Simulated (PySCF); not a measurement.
The cost of calculations on C3H4BrN

C3H4BrN (SMILES N#CCCBr) has 9 atoms, and is taken here as neutral and with spin multiplicity 1. An NMR calculation at the PBE0/pcSseg-2 level (263 basis functions) needed 58 s in PySCF, on 1 thread of an Arm Neoverse N1. Every run below took under five minutes.

Neighbour distances: C–Br 1.94 Å, C–N 1.15 Å, C–C 1.46 to 1.52 Å, C–H 1.09 Å. NMR calculations, run with PySCF 2.14.0 (with in-house routines). Settings: pcSseg-2 (263 functions); density fitting. Each run used 1 thread of an Arm Neoverse N1.

Method   Mean C shielding (ppm)  Mean H shielding (ppm)  HOMO–LUMO gap (eV)  Wall time  Notes
KT3      124.1                   28.55                   5.44                68 s
B97-2    123.6                   28.63                   7.38                52 s
PBE0     123.7                   28.53                   7.69                58 s       also field gradients
ωB97X-D  124.0                   28.72                   11.37               74 s

With matching settings and hardware, ωB97X-D took about 1.1 times as long as KT3. No ratio to KT3 is drawn for PBE0, since the runs differ in settings.

Each time is the wall time of a single run on a host shared with other jobs, which makes it rough. The results hold for the settings shown, and need not be converged.
